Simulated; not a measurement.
# CHS2Si: results and run times by method

CHS2Si (SMILES [S]C1[Si]S1) has 5 atoms, and is taken here as neutral and with spin multiplicity 2. A run at the r²SCAN-D4/def2-SVP level (73 basis functions) finished in 3.3 s, on 2 threads of an Intel Xeon Platinum 8259CL (Cascade Lake). Every run below took under ten seconds.

Neighbour distances: Si–S 2.14 Å, C–S 1.70 to 1.86 Å, Si–C 2.01 Å, C–H 1.08 Å. Single points, computed with an electronic-structure code. Settings: unrestricted. Each one ran with 2 threads of an Intel Xeon Platinum 8259CL (Cascade Lake).
- r²SCAN-D4 (def2-SVP, 73 functions; no search from other starts): 3.3 s; energy −1124.06310 hartree
- HF (STO-3G, 33 functions): 1.2 s; energy −1109.87314 hartree

No cost ratio is given, since the runs differ in settings.

The r²SCAN-D4/def2-SVP run was launched with `dft run input.yaml --threads 2 --pin off --max-ram 4350MiB --events-out events.jsonl --progress --plain --runs-dir runs`.

Each time is the wall time of a single run on a host shared with other jobs, which makes it rough. The program was a development build of December 2026, and later builds may differ in speed. Unless noted, its times include a search for a lower state from other starts. The results hold for the settings shown, and need not be converged.
